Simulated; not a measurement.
# Sc3Al at 3 levels of theory: results, times and hardware

The system is a crystal of composition Sc3Al. A run at the HSE06 level (4 atoms, 6×6×6 k mesh) finished in 40 min, on 2 threads of an Intel Xeon at 2.5 GHz (Skylake/Cascade Lake).

Cell: 4 atoms, space group Pm-3m, edges of 4.428 Å, angles of 90°, 21.71 Å³ per atom. Single points with forces, stress, bands on a path, DOS and populations, computed with an electronic-structure code. Settings: no spin polarisation.
- PBE (plane waves to 420 eV with PAW; 10×10×10 mesh; also Bader charges): 89 s on 1 thread of an Intel Xeon at 2.5 GHz (Skylake/Cascade Lake); no gap, pressure 0.0 GPa
- r²SCAN (plane waves to 500 eV with PAW; 10×10×10 mesh; also Bader charges and fields on a grid): 74 s on 1 thread of an Intel Xeon Platinum 8259CL (Cascade Lake); no gap, pressure −0.1 GPa
- HSE06 (plane waves to 420 eV with PAW; 6×6×6 mesh; also fields on a grid): 40 min on 2 threads of an Intel Xeon at 2.5 GHz (Skylake/Cascade Lake); no gap, pressure 0.8 GPa

No ratio to PBE is drawn for r²SCAN or HSE06, since the runs differ in hardware and settings.

Starting cell: 4 atoms, space group Pm-3m, edges of 4.432 Å, angles of 90°, 21.76 Å³ per atom. Relaxations of cell and atoms, computed with an electronic-structure code. Settings: a 10×10×10 k mesh; no spin polarisation.
- PBE (plane waves to 420 eV with PAW; also fields on a grid): 24 s on 1 thread of an Intel Xeon Platinum 8259CL (Cascade Lake); relaxed volume 21.71 Å³/atom, no gap
- r²SCAN (plane waves to 500 eV with PAW): 57 s on 1 thread of an Arm Neoverse V2; relaxed volume 21.69 Å³/atom, no gap

No ratio is drawn from the two times, since the runs differ in hardware and settings.

The HSE06 run was launched with `dft run input.yaml --threads 2 --pin off --max-ram 5120MiB --backend cpu --events-out ev --progress --plain --runs-dir out`.

Each time is the wall time of a single run on a host shared with other jobs, which makes it rough. The times of the program are those of a development build of December 2026. Results belong to these settings; their convergence is not shown here.
